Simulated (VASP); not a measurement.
# What PBEsol and r²SCAN cost for Mg2TlCl

The system is a periodic cell of composition Mg2TlCl. A run at the r²SCAN level (4 atoms, 4×4×4 shifted k mesh) needed 6.5 min in VASP, with 1 MPI rank on an AMD EPYC 7R13 (Zen 3).

Cell: 4 atoms, edges of 5.110, 5.126 and 5.128 Å, angles of 59.8°, 60° and 59.9°, 23.69 Å³ per atom. Single points with forces and stress, computed with VASP 6.6.1. Settings: a 4×4×4 shifted k mesh; no spin polarisation. Each one ran with 1 MPI rank on an AMD EPYC 7R13 (Zen 3).

| Method | Basis | Gap (eV) | Pressure (GPa) | Largest force (eV/Å) | Wall time | Notes |
| --- | --- | --- | --- | --- | --- | --- |
| PBEsol | PAW (Cl, Mg, Tl_d), 600 eV | none | 0.3 | 0.193 | 53 s | symmetry off |
| r²SCAN | PAW (Cl, Mg, Tl_d), 660 eV | none | 1.0 | 0.213 | 6.5 min |  |

No cost ratio is given, since the runs differ in settings. The time of r²SCAN includes a first step with PBE, which took 93 s. A busy host probably lengthened the run of r²SCAN.

Each step of the r²SCAN run was launched with `mpirun -np 1 vasp_std > vasp.out`.

Each time is the wall time of a single run on a shared host, where other jobs can slow it. Results belong to these settings; their convergence is not shown here.
